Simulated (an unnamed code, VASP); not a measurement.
# What PBE and r²SCAN0 cost for NaWO3

The system is a crystal of composition NaWO3. A run at the r²SCAN0 level (5 atoms, 6×6×6 k mesh) finished in 2.5 min in the unnamed code, on 4 threads of an Arm Neoverse V1, building on an earlier run.

Cell: 5 atoms, space group Pm-3m, edges of 3.850 Å, angles of 90°, 11.41 Å³ per atom. Single points with forces, stress and fields on a grid, computed with the unnamed code.

| Method | Basis | k mesh | Gap (eV) | Pressure (GPa) | Net moment (μB) | Wall time | Hardware | Notes |
| --- | --- | --- | --- | --- | --- | --- | --- | --- |
| PBE+U | PAW, 420 eV | 5×5×5 | none | 12.7 | 0.76 | 14 s | 4 threads, Intel Xeon Platinum 8375C (Ice Lake) | U = 4 eV on W; spin-polarised; also populations |
| r²SCAN | PAW, 500 eV | 14×14×14 | none | 4.9 | – | 29 s | 1 thread, Arm Neoverse V1 | no spin polarisation |
| r²SCAN0 | PAW, 500 eV | 6×6×6 | none | 0.1 | 0.41 | 2.5 min | 4 threads, Arm Neoverse V1 | spin-polarised; started from an earlier run; also DOS and populations |

No ratio to PBE+U is drawn for r²SCAN or r²SCAN0, since the runs differ in hardware and settings.

The starting cell is the same as above. Relaxations of cell and atoms, computed with VASP 6.6.1. Settings: plane waves to 600 eV with PAW (Na_pv, O, W_sv); a 10×10×10 k mesh; no spin polarisation. Each run used 1 MPI rank on an Intel Xeon.

| Method | Relaxed volume (Å³/atom) | Gap (eV) |
| --- | --- | --- |
| LDA | 11.48 | none |
| r²SCAN | 11.73 | none |

The cell relaxes to 11.73 Å³ per atom with r²SCAN, against 11.48 with LDA.

The r²SCAN0 run was launched with `dft run input.yaml --threads 4 --pin off --max-ram 8192MiB --backend cpu --events-out ev --progress --plain --runs-dir out`.

Times are wall-clock times, each measured once on a host shared with other jobs, which makes it rough. The times of the unnamed code are those of a development build of December 2026. With spin, its times can include a search for a lower state. Results belong to these settings; their convergence is not shown here.
